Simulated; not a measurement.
# Timings for VHF3: PBE, PBE0 and more

VHF3 has 5 atoms, and is taken here with a charge of −1 and with spin multiplicity 1. A run at the PBE0-D4/def2-TZVPD level (177 basis functions) finished in 3.9 s, on 4 threads of an Arm Neoverse V2. Every run below took under ten seconds.

Neighbour distances: V–F 1.71 to 1.73 Å, V–H 1.60 Å. Single points, computed with an electronic-structure code. Settings: def2-TZVPD (177 functions); no search from other starts. Each one ran with 4 threads of an Arm Neoverse V2.

| Method | Energy (hartree) | HOMO–LUMO gap (eV) | Wall time | Notes |
| --- | --- | --- | --- | --- |
| PBE-D4 | −1243.93689 | – | 3.2 s | started from an earlier run |
| r²SCAN-D4 | −1244.28378 | – | 2.9 s | started from an earlier run |
| PBE0-D4 | −1243.93123 | 2.45 | 3.9 s |  |

No ratio to PBE-D4 is drawn for r²SCAN-D4 or PBE0-D4, because of different settings or a start from an earlier run. The highest filled level lies above zero in at least one run, where the extra charge is then held only by the finite basis.

The PBE0-D4 run was launched with `dft run in.yaml --threads 4 --pin off --events-out ev --progress --plain --max-ram 3916MiB`.

Each time is the wall time of a single run on a shared host, where other jobs can slow it. The times of the program are those of a development build of December 2026. The results hold for the settings shown, and need not be converged.
